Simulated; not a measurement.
# How long does r²SCAN take for Zr2CS?

The system is a crystal of composition Zr2CS. A relaxation of cell and atoms at the r²SCAN level (8 atoms, 12×12×4 k mesh) took 2.1 min, on 1 thread of an Arm Neoverse V2. Every run below took under five minutes.

Starting cell: 8 atoms, space group P6_3/mmc, edges of 3.427, 3.427 and 12.193 Å, angles of 90°, 90° and 120°, 15.50 Å³ per atom. Relaxations of cell and atoms, run with an electronic-structure code. Settings: a 12×12×4 k mesh; no spin polarisation.

| Method | Basis | Relaxed volume (Å³/atom) | Gap (eV) | Wall time | Hardware |
| --- | --- | --- | --- | --- | --- |
| PBE | PAW, 420 eV | 15.50 | none | 89 s | 1 thread, Arm Neoverse V1 |
| r²SCAN | PAW, 500 eV | 15.51 | none | 2.1 min | 1 thread, Arm Neoverse V2 |

No cost ratio is given, since the runs differ in hardware and settings.

The r²SCAN run was launched with `dft run input.yaml --threads 1 --pin off --max-ram 2560MiB --backend cpu --events-out ev --progress --plain --runs-dir out`.

Times are wall-clock times, each measured once on a host shared with other jobs, which makes it rough. The times of the program are those of a development build of December 2026. Results belong to these settings; their convergence is not shown here.
